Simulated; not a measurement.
C3HFK at 3 levels of theory: results, times and hardware

C3HFK has 6 atoms, and is taken here as neutral and with spin multiplicity 2. A run at the CCSD(T)/def2-SVP level (85 basis functions) needed 19 s, on 2 threads of an Intel Xeon at 2.7 GHz.

Neighbour distances include: K–F 2.73 Å, K–C 2.69 to 3.23 Å, C–F 1.42 Å, C–C 1.28 to 1.36 Å. Single points, computed with an electronic-structure code. Settings: unrestricted. Each one ran with 2 threads of an Intel Xeon at 2.7 GHz.

Method   Basis                       Energy (hartree)  Correlation energy (hartree)  Dipole (D)  Wall time  Notes
PBE0     def2-TZVPD (196 functions)  −814.24903        –                             8.36        9.0 s      also forces
MP2      def2-TZVPP (171 functions)  −813.59456        −0.83184                      –           9.0 s      9 frozen orbitals
CCSD(T)  def2-SVP (85 functions)     −813.06587        −0.63368                      –           19 s       9 frozen orbitals

No ratio to PBE0/def2-TZVPD is drawn for MP2/def2-TZVPP or CCSD(T)/def2-SVP, since the runs differ in settings. ⟨S²⟩ of the unrestricted determinant reaches 0.96, against 0.75 for a pure spin state.

The CCSD(T)/def2-SVP run was launched with:
    dft run input.yaml --threads 2 --pin off --max-ram 4350MiB --events-out events.jsonl --progress --plain --runs-dir runs

Times are wall-clock times, each measured once on a shared host, where other jobs can slow it. The program was a development build of December 2026, and later builds may differ in speed. Unless noted, its times include a search for a lower state from other starts. Results belong to these settings; their convergence is not shown here.
